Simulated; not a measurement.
# CH2Cl2OSi at 3 levels of theory: results, times and hardware

CH2Cl2OSi has 7 atoms, and is taken here with a charge of +1 and with spin multiplicity 2. A run at the B97/def2-mTZVPP level (134 basis functions) took 18 s, on 2 threads of an Arm Neoverse V1. Every run below took under a minute.

Neighbour distances include: C–Cl 1.76 Å, Si–O 1.69 Å, Si–C 1.81 Å, C–O 1.41 Å. Single points, computed with an electronic-structure code. Each one ran with 2 threads of an Arm Neoverse V1.
- PBEsol-D3(BJ) (6-31++G**, 114 functions; restricted open-shell): 11 s; energy −1321.04908 hartree
- B3LYP-D4 (STO-3G, 39 functions; unrestricted; no search from other starts): 0.80 s; energy −1309.19424 hartree
- B97 (def2-mTZVPP, 134 functions; unrestricted; also forces): 18 s; energy −1323.90462 hartree

No ratio to PBEsol-D3(BJ)/6-31++G** is drawn for B3LYP-D4/STO-3G or B97/def2-mTZVPP, since the runs differ in settings.

The B97/def2-mTZVPP run was launched with `dft run in.yaml --threads 2 --pin off --events-out ev --progress --plain --max-ram 4352MiB`.

Times are wall-clock times, each measured once on a shared host, where other jobs can slow it. The program was a development build of December 2026, and later builds may differ in speed. Unless noted, its times include a search for a lower state from other starts. Results belong to these settings; their convergence is not shown here.
